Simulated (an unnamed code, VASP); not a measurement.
# Timings for CaCu2Cl4: r²SCAN

The system is a crystal of composition CaCu2Cl4. A relaxation of cell and atoms at the r²SCAN+rVV10 level (7 atoms, 8×8×8 k mesh) needed 4.3 min in the unnamed code, on 4 threads of an Intel Xeon at 2.5 GHz (Skylake/Cascade Lake).

Starting cell: 7 atoms, space group R-3m, edges of 12.854 Å, angles of 17.2°, 23.17 Å³ per atom. Relaxation of cell and atoms, computed with the unnamed code. Settings: plane waves to 500 eV with PAW; an 8×8×8 k mesh; no spin polarisation. r²SCAN+rVV10 took 4.3 min on 4 threads of an Intel Xeon at 2.5 GHz (Skylake/Cascade Lake). Result: relaxed volume 22.36 Å³/atom, gap 1.71 eV.

The cell is the same as at the start above. Single point with forces and stress, computed with VASP 6.6.1. Settings: plane waves to 600 eV with PAW (Ca_sv, Cl, Cu); a 6×6×6 k mesh; no spin polarisation; PBEsol. Result: gap 1.39 eV, pressure 0.2 GPa, largest force 0.035 eV/Å.

The r²SCAN+rVV10 run was launched with `dft run input.yaml --threads 4 --pin off --max-ram 4608MiB --backend cpu --events-out ev --progress --plain --runs-dir out`.

Times are wall-clock times, each measured once on a shared host, where other jobs can slow it. The unnamed code was a development build of December 2026, and later builds may differ in speed. Gaps are read on the k mesh, which can miss the band edges. Results belong to these settings; their convergence is not shown here.
